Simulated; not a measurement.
C4H2N2O at 2 levels of theory: results, times and hardware

C4H2N2O (SMILES N#Cc1cnoc1) has 9 atoms, and is taken here as neutral and with spin multiplicity 1. A run at the r²SCAN-D4/def2-SVP level (108 basis functions) needed 1.7 s, on 2 threads of an Intel Xeon at 2.7 GHz. Every run below took under ten seconds.

Neighbour distances include: N–O 1.35 Å, C–O 1.33 Å, C–N 1.15 to 1.30 Å, C–C 1.37 to 1.43 Å. Single points, run with an electronic-structure code. Each run used 2 threads of an Intel Xeon at 2.7 GHz.

Method     Basis                     Energy (hartree)  Wall time  Notes
r²SCAN-D4  def2-SVP (108 functions)  −337.83584        1.7 s      no search from other starts
HF         STO-3G (37 functions)     −332.03544        0.22 s

No ratio is drawn from the two times, since the runs differ in settings.

The r²SCAN-D4/def2-SVP run was launched with:
    dft run input.yaml --threads 2 --pin off --max-ram 4350MiB --events-out events.jsonl --progress --plain --runs-dir runs

Each time is the wall time of a single run on a host shared with other jobs, which makes it rough. The program was a development build of December 2026, and later builds may differ in speed. Unless noted, its times include a search for a lower state from other starts. The results hold for the settings shown, and need not be converged.
